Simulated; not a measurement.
# How long does CCSD(T) take for C2H7BMg?

C2H7BMg has 11 atoms, and is taken here as neutral and with spin multiplicity 1. A run at the CCSD(T)/def2-SVP level (95 basis functions) took 6.3 s, on 2 threads of an Arm Neoverse V1. Every run below took under ten seconds.

Neighbour distances include: Mg–C 2.10 to 2.21 Å, Mg–B 2.58 Å, B–C 1.49 Å, C–H 1.11 Å. Single points, run with an electronic-structure code. Each one ran with 2 threads of an Arm Neoverse V1.
- PBE0 (def2-TZVPD, 209 functions; also forces): 5.7 s; energy −305.12431 hartree, HOMO–LUMO gap 5.86 eV, dipole 1.86 D
- MP2 (def2-TZVPP, 223 functions; 4 frozen orbitals): 3.6 s; energy −304.79281 hartree, correlation energy −0.67523 hartree
- CCSD(T) (def2-SVP, 95 functions; 4 frozen orbitals): 6.3 s; energy −304.42255 hartree, correlation energy −0.49267 hartree

No ratio to PBE0/def2-TZVPD is drawn for MP2/def2-TZVPP or CCSD(T)/def2-SVP, since the runs differ in settings.

Another geometry was used too. Neighbour distances include: Mg–C 2.11 to 2.20 Å, Mg–B 2.36 Å, B–C 1.48 Å, C–H 1.09 Å. Single point, computed with an electronic-structure code. Settings: def2-SVP (95 functions); no search from other starts. r²SCAN-D4 took 1.8 s on 2 threads of an Arm Neoverse V1. Result: energy −305.07271 hartree.

The CCSD(T)/def2-SVP run was launched with `dft run input.yaml --threads 2 --pin off --max-ram 4350MiB --events-out events.jsonl --progress --plain --runs-dir runs`.

Times are wall-clock times, each measured once on a shared host, where other jobs can slow it. The times of the program are those of a development build of December 2026. Unless noted, its times include a search for a lower state from other starts. The results hold for the settings shown, and need not be converged.
